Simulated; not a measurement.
# How long does CCSD(T) take for C2H6BNOS?

C2H6BNOS (SMILES C=C(N)SBO) has 12 atoms, and is taken here as neutral and with spin multiplicity 1. A run at the CCSD(T)/def2-TZVPP level (281 basis functions) took 5.2 min, on 4 threads of an Arm Neoverse V1.

Neighbour distances include: C–S 1.77 Å, B–S 1.83 Å, C–N 1.40 Å, B–O 1.34 Å. Single points, run with an electronic-structure code. Each run used 4 threads of an Arm Neoverse V1.

| Method | Basis | Energy (hartree) | Correlation energy (hartree) | HOMO–LUMO gap (eV) | Dipole (D) | Wall time | Notes |
| --- | --- | --- | --- | --- | --- | --- | --- |
| PBE-D4 | def2-TZVPP (281 functions) | −632.56012 | – | 4.38 | 3.35 | 3.1 s | also forces |
| r²SCAN-D4 | def2-TZVPP (281 functions) | −632.85525 | – | 4.82 | 3.36 | 6.0 s | also forces |
| PBE0-D4 | def2-TZVPP (281 functions) | −632.60567 | – | 6.42 | – | 3.9 s |  |
| ωB97M-V | def2-TZVPP (281 functions) | −632.89773 | – | 10.53 | 3.29 | 14 s | also forces |
| ωB97X-V | def2-TZVPP (281 functions) | −632.87607 | – | 10.81 | – | 9.5 s |  |
| B2PLYP | def2-TZVPP (281 functions) | −632.69498 | – | – | – | 7.5 s | 10 frozen orbitals |
| MP2 | def2-QZVPP (535 functions) | −632.07201 | −1.13041 | – | – | 33 s | 10 frozen orbitals |
| CCSD(T) | def2-TZVPP (281 functions) | −632.06169 | −1.14185 | – | – | 5.2 min | 10 frozen orbitals |

On like hardware and at like settings, r²SCAN-D4/def2-TZVPP took about 1.9 times as long as PBE-D4/def2-TZVPP, and ωB97M-V/def2-TZVPP about 4.5 times. No ratio to PBE-D4/def2-TZVPP is drawn for the other higher levels, since the runs differ in settings.

The CCSD(T)/def2-TZVPP run was launched with `dft run in.yaml --threads 4 --pin off --events-out ev --progress --plain --max-ram 10444MiB`.

Each time is the wall time of a single run on a shared host, where other jobs can slow it. The program was a development build of December 2026, and later builds may differ in speed. Unless noted, its times include a search for a lower state from other starts. The results hold for the settings shown, and need not be converged.
